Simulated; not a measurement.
# Timings for C3H6S2: r²SCAN, CCSD(T) and more

C3H6S2 (SMILES C=CSSC) has 11 atoms, and is taken here as neutral and with spin multiplicity 1. A run at the CCSD(T)/def2-SVP level (108 basis functions) finished in 9.0 s, on 2 threads of an AMD EPYC 7R43 (Zen 3).

Neighbour distances: S–S 2.07 Å, C–S 1.77 to 1.82 Å, C–C 1.34 Å, C–H 1.09 to 1.10 Å. Single points, computed with an electronic-structure code. Each run used 2 threads of an AMD EPYC 7R43 (Zen 3).
- MP2 (def2-TZVPP, 261 functions; 13 frozen orbitals): 7.5 s; energy −913.05347 hartree, correlation energy −0.85199 hartree
- CCSD(T) (def2-SVP, 108 functions; 13 frozen orbitals): 9.0 s; energy −912.54594 hartree, correlation energy −0.75939 hartree

No cost ratio is given, since the runs differ in settings.

Another geometry was used too. Neighbour distances: S–S 2.03 Å, C–S 1.77 to 1.83 Å, C–C 1.32 Å, C–H 1.08 to 1.09 Å. Single point, run with an electronic-structure code. Settings: def2-SVP (108 functions); no search from other starts. r²SCAN-D4 took 2.0 s on 2 threads of an AMD EPYC 7R43 (Zen 3). Result: energy −913.82118 hartree, HOMO–LUMO gap 4.49 eV.

The CCSD(T)/def2-SVP run was launched with `dft run input.yaml --threads 2 --pin off --max-ram 5220MiB --events-out events.jsonl --progress --plain --runs-dir runs`.

Each time is the wall time of a single run on a host shared with other jobs, which makes it rough. The times of the program are those of a development build of December 2026. Unless noted, its times include a search for a lower state from other starts. The results hold for the settings shown, and need not be converged.
